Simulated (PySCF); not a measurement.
# How long does TPSSh take for CmN2H6?

CmN2H6 has 9 atoms, and is taken here with a charge of +3 and with spin multiplicity 8, which need not be its ground state. A run at the TPSSh level (145 basis functions) finished in 20 s in PySCF, on 4 threads of an Intel Xeon 6975P-C (Granite Rapids), building on an earlier run. Every run below took under a minute.

Neighbour distances: Cm–N 2.40 Å, N–H 1.04 Å. Single points with forces, computed with PySCF 2.14.0. Settings: Cm Stuttgart RSC 1997 with ECP60, N def2-SVP, H def2-SVP (145 functions); unrestricted; density fitting; started from an earlier run. Each one ran with 4 threads of an Intel Xeon 6975P-C (Granite Rapids).
- HF: 4.6 s; energy −748.34816 hartree
- TPSSh: 20 s; energy −750.72356 hartree

No ratio is drawn from the two times, because of a start from an earlier run.

The TPSSh run was launched with `OMP_NUM_THREADS=4 python run.py`.

Times are wall-clock times, each measured once on a shared host, where other jobs can slow it. Results belong to these settings; their convergence is not shown here.
